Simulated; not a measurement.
# Ca2SeS: results and run times by method

The system is a periodic cell of composition Ca2SeS. A run at the r²SCAN level (64 atoms, 1×1×1 shifted k mesh) took 8.3 s, on one NVIDIA GB300 GPU and 8 threads of an Arm Neoverse V2. Every run below took under ten seconds.

Cell: 64 atoms, space group Amm2, edges of 11.504 Å, angles of 90°, 23.79 Å³ per atom. Single point with forces, populations and analysis of states, run with an electronic-structure code. Settings: plane waves to 500 eV with PAW; a 1×1×1 shifted k mesh; no spin polarisation; symmetry off. r²SCAN took 8.3 s on one NVIDIA GB300 GPU and 8 threads of an Arm Neoverse V2. Result: gap 3.22 eV, largest force 0.038 eV/Å.

Starting cell: 64 atoms, space group P1, edges of 11.502 Å, angles of 90°, 23.77 Å³ per atom. Relaxation of the atoms and part of the cell, computed with an electronic-structure code. Further output: populations. Settings: plane waves to 420 eV with PAW; a 1×1×1 shifted k mesh; no spin polarisation; symmetry off. PBEsol took 7.8 s on one NVIDIA GB300 GPU and 8 threads of an Arm Neoverse V2. Result: relaxed volume 23.79 Å³/atom, gap 2.68 eV.

The r²SCAN run was launched with `dft run in.yaml --threads 8 --pin off --max-ram 118750MiB --runs-dir r --events-out ev --progress --plain --backend cuda --devices 0,`.

Each time is the wall time of a single run on a host shared with other jobs, which makes it rough. Other jobs may have used the GPU too. The times of the program are those of a development build of December 2026. Gaps are read on the k mesh, which can miss the band edges. The results hold for the settings shown, and need not be converged.
